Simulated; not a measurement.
What HF and r²SCAN cost for CH6ClInSn

CH6ClInSn (SMILES [CH3][InH-]([Cl])[SnH2+]) has 10 atoms, and is taken here as neutral and with spin multiplicity 1. A run at the r²SCAN-D4/def2-SVP level (114 basis functions) took 2.2 s, on 2 threads of an Intel Xeon Platinum 8488C (Sapphire Rapids).

Neighbour distances include: In–Sn 3.26 Å, In–Cl 2.30 Å, In–C 2.22 Å, Sn–H 1.80 to 1.81 Å. Single points, computed with an electronic-structure code. Each run used 2 threads of an Intel Xeon Platinum 8488C (Sapphire Rapids).

Method     Basis                     Energy (hartree)  HOMO–LUMO gap (eV)  Wall time  Notes
r²SCAN-D4  def2-SVP (114 functions)  −906.24907        2.37                2.2 s      no search from other starts; core potential
HF         STO-3G (74 functions)     −12141.68318      –                   1.2 s

No ratio is drawn from the two times, since the runs differ in settings.

The r²SCAN-D4/def2-SVP run was launched with:
    dft run input.yaml --threads 2 --pin off --max-ram 4350MiB --events-out events.jsonl --progress --plain --runs-dir runs

Times are wall-clock times, each measured once on a host shared with other jobs, which makes it rough. The times of the program are those of a development build of December 2026. Unless noted, its times include a search for a lower state from other starts. The results hold for the settings shown, and need not be converged.
